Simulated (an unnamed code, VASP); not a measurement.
The cost of calculations on Zn32S31

The system is a supercell of composition Zn32S31 with a charge of +2 per cell. A relaxation of the atoms at the HSE06 level (63 atoms, 1×1×1 shifted k mesh) took 26 s in the unnamed code, on one NVIDIA GB200 GPU and 8 threads of an Arm Neoverse V2.

Starting cell: 63 atoms, edges of 10.713 Å, angles of 90°, 19.51 Å³ per atom. Relaxation of the atoms, computed with the unnamed code. Further output: populations and analysis of states. Settings: plane waves to 420 eV with PAW; a 1×1×1 shifted k mesh; no spin polarisation; symmetry off. HSE06 took 26 s on one NVIDIA GB200 GPU and 8 threads of an Arm Neoverse V2. Result: gap 3.79 eV.

Cell: 63 atoms, edges of 10.713 Å, angles of 90°, 19.51 Å³ per atom. Its atoms' positions may differ from those above. Single point with forces, stress and fields on a grid, computed with VASP 6.6.1. Settings: plane waves to 400 eV with PAW (S, Zn); a 1×1×1 shifted k mesh; no spin polarisation; symmetry off; PBEsol. Result: largest force 0.011 eV/Å.

The HSE06 run was launched with:
    dft run in.yaml --threads 8 --pin off --max-ram 118750MiB --runs-dir r --events-out ev --progress --plain --backend cuda --devices 0, --max-vram 170GiB

Times are wall-clock times, each measured once on a host shared with other jobs, which makes it rough. Other jobs may have used the GPU too. The times of the unnamed code are those of a development build of December 2026. Gaps lie between the cell's highest filled and lowest empty level on the k mesh. The results hold for the settings shown, and need not be converged.
